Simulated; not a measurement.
Rb2NaVCl6 at 2 levels of theory: results, times and hardware

The system is a crystal of composition Rb2NaVCl6. A relaxation of cell and atoms at the r²SCAN level (10 atoms, 4×4×4 k mesh) took 15 min, on 2 threads of an Arm Neoverse V2, building on an earlier run.

Starting cell: 10 atoms, space group Fm-3m, edges of 7.278 Å, angles of 60°, 27.26 Å³ per atom. Relaxation of cell and atoms, computed with an electronic-structure code. Further output: DOS, Bader charges, populations and fields on a grid. Settings: plane waves to 500 eV with PAW; a 4×4×4 k mesh; spin-polarised; symmetry off; started from an earlier run. r²SCAN took 15 min on 2 threads of an Arm Neoverse V2. Result: relaxed volume 26.45 Å³/atom, gap 0.81 eV, net moment 2.00 μB.

Starting cell: 10 atoms, space group Fm-3m, edges of 7.381 Å, angles of 60°, 28.43 Å³ per atom. Relaxation of the atoms, run with an electronic-structure code. Further output: DOS, Bader charges, populations and fields on a grid. Settings: plane waves to 420 eV with PAW; a 6×6×6 k mesh; no spin polarisation; started from an earlier run. PBE took 51 s on 2 threads of an Arm Neoverse V1. Result: no gap.

The r²SCAN run was launched with:
    dft run input.yaml --threads 2 --pin off --max-ram 4096MiB --backend cpu --events-out ev --progress --plain --runs-dir out

Times are wall-clock times, each measured once on a host shared with other jobs, which makes it rough. The program was a development build of December 2026, and later builds may differ in speed. Gaps are read on the k mesh, which can miss the band edges. Results belong to these settings; their convergence is not shown here.
